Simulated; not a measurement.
# Cu4: results and run times by method

Cu4 has 4 atoms, and is taken here with a charge of −1 and with spin multiplicity 4, which need not be its ground state. A run at the CCSD(T)/def2-SVPD level (136 basis functions) needed 30 s, on 4 threads of an Arm Neoverse V1, building on an earlier run. Every run below took under a minute.

Neighbour distances: Cu–Cu 2.35 Å. Single points, computed with an electronic-structure code. Settings: unrestricted; no search from other starts. Hardware for each run: 4 threads of an Arm Neoverse V1.

| Method | Basis | Energy (hartree) | Correlation energy (hartree) | Wall time | Notes |
| --- | --- | --- | --- | --- | --- |
| PBE-D4 | def2-TZVPD (192 functions) | −6561.23583 | – | 5.0 s | started from an earlier run |
| revPBE-D4 | def2-TZVPD (192 functions) | −6561.80743 | – | 4.9 s | started from an earlier run |
| r²SCAN-D4 | def2-TZVPD (192 functions) | −6562.14096 | – | 13 s | started from an earlier run |
| HF | STO-3G (72 functions) | −6482.03676 | – | 11 s |  |
| PBE0-D4 | def2-TZVPD (192 functions) | −6561.18970 | – | 14 s | started from an earlier run |
| PBE-QIDH | def2-TZVPD (192 functions) | −6560.03057 | – | 20 s | 36 frozen orbitals; started from an earlier run |
| MP2 | def2-TZVPD (192 functions) | −6557.49930 | −1.77173 | 9.5 s | 36 frozen orbitals; started from an earlier run |
| CCSD(T) | def2-SVPD (136 functions) | −6556.04403 | −1.22412 | 30 s | 36 frozen orbitals; started from an earlier run |

No ratio to PBE-D4/def2-TZVPD is drawn for the higher levels, because of different settings or a start from an earlier run. The highest filled level lies above zero in at least one run, where the extra charge is then held only by the finite basis. ⟨S²⟩ of the unrestricted determinant reaches 8.89, against 3.75 for a pure spin state.

The CCSD(T)/def2-SVPD run was launched with `dft run in.yaml --threads 4 --pin off --events-out ev --progress --plain --max-ram 4787MiB`.

Each time is the wall time of a single run on a host shared with other jobs, which makes it rough. The program was a development build of December 2026, and later builds may differ in speed. The results hold for the settings shown, and need not be converged.
